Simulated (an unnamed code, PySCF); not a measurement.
C4H4O2 at 2 levels of theory: results, times and hardware

C4H4O2 (SMILES O[C]1C=CC=[O+]1) has 10 atoms, and is taken here with a charge of +1 and with spin multiplicity 2. A run at the PBE0-D3(BJ)/def2-TZVP level (210 basis functions) needed 31 s in PySCF, on 1 thread of an Arm Neoverse N1.

Neighbour distances: C–O 1.27 to 1.36 Å, C–C 1.38 to 1.42 Å, O–H 0.98 Å, C–H 1.09 Å. Single point, computed with PySCF 2.14.0 (with in-house routines). Settings: def2-TZVP (210 functions); unrestricted; density fitting. PBE0-D3(BJ) took 31 s on 1 thread of an Arm Neoverse N1. Result: energy −304.74518 hartree.

Another geometry was used too. Neighbour distances: C–O 1.24 to 1.51 Å, C–C 1.30 to 1.38 Å, O–H 0.83 Å, C–H 1.04 to 1.20 Å. The geometry need not be a minimum. Single point with forces, run with the unnamed code. Settings: cc-pVDZ (104 functions); unrestricted; r²SCAN on 4 threads of an Intel Xeon Platinum 8488C (Sapphire Rapids). Result: energy −304.71757 hartree.

The r²SCAN/cc-pVDZ run was launched with:
    dft run in.yaml --threads 4 --pin off --events-out ev --progress --plain --max-ram 10444MiB

Each time is the wall time of a single run on a shared host, where other jobs can slow it. The unnamed code was a development build of December 2026. The results hold for the settings shown, and need not be converged.
